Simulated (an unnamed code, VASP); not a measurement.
# What PBE and G₀W₀@PBE cost for ZnSe

The system is a crystal of composition ZnSe. A run at the G₀W₀@PBE level (4 atoms, 4×4×2 k mesh) took 7.4 min in VASP, with 1 MPI rank on an Intel Xeon 6975P-C (Granite Rapids).

Cell: 4 atoms, space group P4/nmm, edges of 4.108, 4.108 and 6.070 Å, angles of 90°, 25.61 Å³ per atom. Single points, run with VASP 6.6.1. Settings: no spin polarisation.

| Method | Basis | k mesh | Gap (eV) | Pressure (GPa) | Largest force (eV/Å) | Wall time | Hardware | Notes |
| --- | --- | --- | --- | --- | --- | --- | --- | --- |
| PBE | PAW (Se, Zn), 520 eV | 4×4×4 | 1.93 | 0.1 | 0.055 | 46 s | 1 MPI rank, Intel Xeon Platinum 8259CL (Cascade Lake) | also forces and stress |
| r²SCAN | PAW (Se, Zn), 520 eV | 4×4×2 | 2.41 | −1.8 | 0.376 | 84 s | 1 MPI rank, AMD EPYC 9R45 (Zen 5) | also forces and stress |
| B3LYP | PAW (Se, Zn), 400 eV | 4×4×2 | 3.26 | 1.1 | 0.091 | 23 min | 1 MPI rank, Intel Xeon Platinum 8375C (Ice Lake) | also forces, stress and fields on a grid |
| PBE0 | PAW (Se, Zn), 400 eV | 4×4×2 | 3.64 | −1.5 | 0.389 | 26 min | 1 MPI rank, Intel Xeon Platinum 8375C (Ice Lake) | also forces, stress and fields on a grid |
| G₀W₀@PBE | PAW (Se_GW, Zn_GW), 450 eV | 4×4×2 | 3.27 | – | – | 7.4 min | 1 MPI rank, Intel Xeon 6975P-C (Granite Rapids) | 250 bands; screening to 100 eV; PRECFOCK = Fast |

No ratio to PBE is drawn for the higher levels, since the runs differ in hardware and settings. The 3.27 eV of G₀W₀@PBE is a quasiparticle gap; its starting point has 1.94 eV. The times of r²SCAN, B3LYP and PBE0 include a first step with PBE, which took 15 s, 16 s and 18 s. Of the 7.4 min for G₀W₀@PBE, the GW step itself took 5.0 min.

The starting cell is the same as above. Relaxations of cell and atoms, computed with the unnamed code. Further output: fields on a grid. Settings: an 8×8×6 k mesh; no spin polarisation.

| Method | Basis | Relaxed volume (Å³/atom) | Gap (eV) |
| --- | --- | --- | --- |
| PBE | PAW, 420 eV | 27.25 | 2.04 |
| r²SCAN | PAW (an earlier set), 500 eV | 23.78 | 2.23 |

Each step of the G₀W₀@PBE run was launched with `mpirun -np 1 vasp_std > vasp.out`.

Times are wall-clock times, each measured once on a shared host, where other jobs can slow it. Gaps are read on the k mesh, which can miss the band edges. The results hold for the settings shown, and need not be converged.
